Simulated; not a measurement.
# The cost of calculations on TiAl3

TiAl3 has 4 atoms, and is taken here with a charge of +1 and with spin multiplicity 1. A run at the PBE0-D4/def2-TZVP level (156 basis functions) took 4.5 s, on 4 threads of an Intel Xeon Platinum 8259CL (Cascade Lake), building on an earlier run.

Neighbour distances: Ti–Al 2.65 to 2.71 Å, Al–Al 2.57 to 2.84 Å. Single points, computed with an electronic-structure code. Settings: def2-TZVP (156 functions); no search from other starts; started from an earlier run. Each run used 4 threads of an Intel Xeon Platinum 8259CL (Cascade Lake).
- PBE-D4: 1.5 s; energy −1575.82763 hartree, HOMO–LUMO gap 0.08 eV
- r²SCAN-D4: 3.4 s; energy −1576.30885 hartree, HOMO–LUMO gap 0.43 eV
- PBE0-D4: 4.5 s; energy −1575.87828 hartree, HOMO–LUMO gap 2.05 eV

No ratio to PBE-D4 is drawn for r²SCAN-D4 or PBE0-D4, because of a start from an earlier run.

The PBE0-D4 run was launched with `dft run in.yaml --threads 4 --pin off --events-out ev --progress --plain --max-ram 3916MiB`.

Each time is the wall time of a single run on a shared host, where other jobs can slow it. The times of the program are those of a development build of December 2026. The results hold for the settings shown, and need not be converged.
